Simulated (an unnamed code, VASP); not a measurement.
# How long does r²SCAN take for CuPO3?

The system is a crystal of composition CuPO3. A run at the r²SCAN level (10 atoms, 7×7×7 k mesh) took 24 min in VASP, with 1 MPI rank on an AMD EPYC (Zen 5).

Cell: 10 atoms, space group R-3c, edges of 5.093, 5.093 and 6.170 Å, angles of 65.6°, 114.4° and 120°, 12.19 Å³ per atom. Single point with forces and stress, computed with VASP 6.6.1. Settings: plane waves to 660 eV with PAW (Cu, O, P); a 7×7×7 k mesh; no spin polarisation. r²SCAN took 24 min with 1 MPI rank on an AMD EPYC (Zen 5). Result: gap 0.05 eV, pressure 12.9 GPa, largest force 4.272 eV/Å.

The forces show that the atoms are well away from equilibrium. The time of r²SCAN includes a first step with PBE, which took 6.4 min.

Another cell: 10 atoms, space group R-3c, edges of 5.075, 5.075 and 6.148 Å, angles of 65.6°, 114.4° and 120°, 12.05 Å³ per atom. Single point with forces, stress, DOS, Bader charges, populations and fields on a grid, computed with the unnamed code. Settings: plane waves to 420 eV with PAW; a 6×6×6 k mesh; no spin polarisation; started from an earlier run; PBEsol+U (U = 3.75 eV on Cu). Result: gap 0.91 eV, pressure 18.5 GPa, largest force 5.435 eV/Å.

The forces show that the atoms are well away from equilibrium.

Each step of the r²SCAN run was launched with `mpirun -np 1 vasp_std > vasp.out`.

Times are wall-clock times, each measured once on a shared host, where other jobs can slow it. The unnamed code was a development build of December 2026. Gaps are read on the k mesh, which can miss the band edges. The results hold for the settings shown, and need not be converged.
